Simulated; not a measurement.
# PbBi2Se4 at 5 levels of theory: results, times and hardware

The system is a crystal of composition PbBi2Se4. A run at the HSE06 level (7 atoms, 4×4×4 k mesh) needed 2.9 min, on 4 threads of an Intel Xeon 6975P-C (Granite Rapids).

Cell: 7 atoms, space group R-3m, edges of 13.546 Å, angles of 17.8°, 28.98 Å³ per atom. Single points with forces, stress and bands on a path, computed with an electronic-structure code. Settings: no spin polarisation. Each one ran with 4 threads of an Intel Xeon 6975P-C (Granite Rapids).
- PBE (plane waves to 420 eV with PAW; 8×8×8 mesh; also fields on a grid): 9.7 s; gap 0.46 eV, pressure 2.1 GPa, largest force 0.174 eV/Å
- r²SCAN (plane waves to 500 eV with PAW; 8×8×8 mesh): 13 s; gap 0.74 eV, pressure 1.0 GPa, largest force 0.023 eV/Å
- HSE06 (plane waves to 420 eV with PAW; 4×4×4 mesh; also fields on a grid): 2.9 min; gap 0.90 eV, pressure 0.3 GPa, largest force 0.225 eV/Å
- PBE0 (plane waves to 420 eV with PAW; 4×4×4 mesh): 2.8 min; gap 1.47 eV, pressure 0.3 GPa, largest force 0.246 eV/Å

No ratio to PBE is drawn for r²SCAN, HSE06 or PBE0, since the runs differ in settings.

Starting cell: 7 atoms, space group R-3m, edges of 13.260 Å, angles of 18.2°, 28.34 Å³ per atom. Relaxation of cell and atoms, run with an electronic-structure code. Settings: plane waves to 500 eV with PAW; a 6×6×6 k mesh; no spin polarisation. r²SCAN+rVV10 took 51 s on 4 threads of an Intel Xeon 6975P-C (Granite Rapids). Result: relaxed volume 28.98 Å³/atom, gap 0.71 eV.

The HSE06 run was launched with `dft run input.yaml --threads 4 --pin off --max-ram 5529MiB --backend cpu --events-out ev --progress --plain --runs-dir out`.

Times are wall-clock times, each measured once on a shared host, where other jobs can slow it. The times of the program are those of a development build of December 2026. Gaps are read on the k mesh, which can miss the band edges. The results hold for the settings shown, and need not be converged.
